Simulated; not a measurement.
# The cost of calculations on Al2H6O2

Al2H6O2 (SMILES [OH+]=[Al-]([OH2+])[AlH3-]) has 10 atoms, and is taken here as neutral and with spin multiplicity 1. A run at the r²SCAN-D4/def2-SVP level (94 basis functions) needed 1.7 s, on 2 threads of an Arm Neoverse V1. Every run below took under ten seconds.

Neighbour distances: Al–Al 2.56 Å, Al–O 1.65 to 1.98 Å, Al–H 1.57 to 1.64 Å, O–H 0.95 to 0.98 Å. Single points, run with an electronic-structure code. Each one ran with 2 threads of an Arm Neoverse V1.
- r²SCAN-D4 (def2-SVP, 94 functions; no search from other starts): 1.7 s; energy −638.53282 hartree, HOMO–LUMO gap 4.66 eV
- HF (STO-3G, 34 functions): 0.12 s; energy −629.12974 hartree

No ratio is drawn from the two times, since the runs differ in settings.

The r²SCAN-D4/def2-SVP run was launched with `dft run input.yaml --threads 2 --pin off --max-ram 5220MiB --events-out events.jsonl --progress --plain --runs-dir runs`.

Each time is the wall time of a single run on a host shared with other jobs, which makes it rough. The program was a development build of December 2026, and later builds may differ in speed. Unless noted, its times include a search for a lower state from other starts. The results hold for the settings shown, and need not be converged.
